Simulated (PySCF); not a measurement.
# C8H13P: results and run times by method

C8H13P (SMILES C=CC1CP(C2CC2)C1) has 22 atoms, and is taken here as neutral and with spin multiplicity 1. An NMR calculation at the PBE0/pcSseg-1 level (225 basis functions) needed 47 s in PySCF, on 1 thread of an Arm Neoverse V2. Every run below took under a minute.

Neighbour distances: C–P 1.83 to 1.88 Å, C–C 1.33 to 1.55 Å, C–H 1.09 to 1.10 Å. NMR calculations, computed with PySCF 2.14.0 (with in-house routines). Settings: pcSseg-1 (225 functions); density fitting. Hardware for each run: 1 thread of an Arm Neoverse V2.
- KT3: 57 s; mean C shielding 134.4 ppm, mean H shielding 29.01 ppm, HOMO–LUMO gap 4.41 eV
- PBE0 (continuum solvent, water): 47 s; mean C shielding 134.8 ppm, mean H shielding 28.78 ppm, HOMO–LUMO gap 6.49 eV

No cost ratio is given, since the runs differ in settings.

Each time is the wall time of a single run on a shared host, where other jobs can slow it. Results belong to these settings; their convergence is not shown here.
